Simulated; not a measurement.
What LDA and CCSD(T) cost for GeSiH3SF

GeSiH3SF (SMILES F[SiH]1[S][GeH2]1) has 7 atoms, and is taken here as neutral and with spin multiplicity 1. A run at the CCSD(T)/def2-TZVPP level (205 basis functions) took 98 s, on 2 threads of an AMD EPYC 7B13 (Zen 3). Every run below took under five minutes.

Neighbour distances include: Ge–S 2.31 Å, Ge–Si 2.29 Å, Si–S 2.09 Å, Si–F 1.59 Å. Single points, computed with an electronic-structure code. Each one ran with 2 threads of an AMD EPYC 7B13 (Zen 3).

Method        Basis                       Energy (hartree)  Correlation energy (hartree)  HOMO–LUMO gap (eV)  Dipole (D)  Wall time  Notes
LDA           def2-TZVPP (205 functions)  −2860.16467       –                             4.66                –           1.5 s
revPBE-D4     def2-TZVPP (205 functions)  −2866.18303       –                             4.82                –           2.3 s
B97M-V        def2-TZVPP (205 functions)  −2865.90089       –                             5.26                –           9.5 s
r²SCAN-D4     def2-TZVPP (205 functions)  −2866.39685       –                             5.25                1.84        6.0 s      also forces
CAM-B3LYP-D4  def2-TZVPP (205 functions)  −2866.61035       –                             8.81                –           4.5 s
HSE06-D4      def2-TZVPP (205 functions)  −2865.86621       –                             5.86                –           4.4 s
PBE0-D4       def2-TZVPP (205 functions)  −2865.88387       –                             6.62                –           3.8 s
PBE-QIDH      def2-TZVPP (205 functions)  −2865.36802       –                             –                   –           7.0 s      20 frozen orbitals
MP2           def2-QZVPP (376 functions)  −2864.34549       −1.10493                      –                   –           22 s       20 frozen orbitals
RPA@PBE       def2-TZVPP (205 functions)  −2864.37006       −1.26858                      –                   –           5.0 s      20 frozen orbitals
CCSD(T)       def2-TZVPP (205 functions)  −2864.02644       −0.85279                      –                   –           98 s       20 frozen orbitals

On like hardware and at like settings, PBE-QIDH/def2-TZVPP took about 4.6 times as long as LDA/def2-TZVPP, RPA@PBE/def2-TZVPP about 3.3 times and CCSD(T)/def2-TZVPP about 65 times. No ratio to LDA/def2-TZVPP is drawn for r²SCAN-D4/def2-TZVPP or MP2/def2-QZVPP, since the runs differ in settings.

The CCSD(T)/def2-TZVPP run was launched with:
    dft run in.yaml --threads 2 --pin off --events-out ev --progress --plain --max-ram 4352MiB

Each time is the wall time of a single run on a host shared with other jobs, which makes it rough. The program was a development build of December 2026, and later builds may differ in speed. Unless noted, its times include a search for a lower state from other starts. Results belong to these settings; their convergence is not shown here.
